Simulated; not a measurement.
# Timings for AsS2: PBE and r²SCAN

The system is a crystal of composition AsS2. A relaxation of cell and atoms at the r²SCAN level (6 atoms, 4×4×4 k mesh) finished in 14 s, on 1 thread of an Intel Xeon 6975P-C (Granite Rapids). Every run below took under a minute.

Starting cell: 6 atoms, space group Fd-3m, edges of 5.640 Å, angles of 60°, 21.15 Å³ per atom. Relaxations of cell and atoms, run with an electronic-structure code. Settings: a 4×4×4 k mesh; no spin polarisation. Each run used 1 thread of an Intel Xeon 6975P-C (Granite Rapids).
- PBE (plane waves to 420 eV with PAW): 5.8 s; relaxed volume 17.78 Å³/atom, no gap
- r²SCAN (plane waves to 500 eV with PAW): 14 s; relaxed volume 17.91 Å³/atom, no gap

No cost ratio is given, since the runs differ in settings.

The r²SCAN run was launched with `dft run input.yaml --threads 1 --pin off --max-ram 2560MiB --backend cpu --events-out ev --progress --plain --runs-dir out`.

Each time is the wall time of a single run on a shared host, where other jobs can slow it. The program was a development build of December 2026, and later builds may differ in speed. Results belong to these settings; their convergence is not shown here.
